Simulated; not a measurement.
# How long does PBE0 take for C6F3O5Tc?

C6F3O5Tc has 15 atoms, and is taken here with a charge of +1 and with spin multiplicity 2. A run at the PBE0-D4/def2-TZVP level (474 basis functions) took 11 min, on 4 threads of an Intel Xeon at 2.5 GHz.

Neighbour distances: Tc–C 1.98 to 2.22 Å, C–F 1.37 Å, C–O 1.15 to 1.16 Å. Single points, computed with an electronic-structure code. Settings: def2-TZVP (474 functions); unrestricted; no search from other starts; core potential. Each run used 4 threads of an Intel Xeon at 2.5 GHz.

| Method | Energy (hartree) | Wall time | Notes |
| --- | --- | --- | --- |
| PBE-D4 | −984.45209 | 98 s | started from an earlier run |
| r²SCAN-D4 | −984.93470 | 3.4 min | started from an earlier run |
| PBE0-D4 | −984.34084 | 11 min |  |

No ratio to PBE-D4 is drawn for r²SCAN-D4 or PBE0-D4, because of different settings or a start from an earlier run.

The PBE0-D4 run was launched with `dft run in.yaml --threads 4 --pin off --events-out ev --progress --plain --max-ram 9574MiB`.

Times are wall-clock times, each measured once on a shared host, where other jobs can slow it. The program was a development build of December 2026, and later builds may differ in speed. The results hold for the settings shown, and need not be converged.
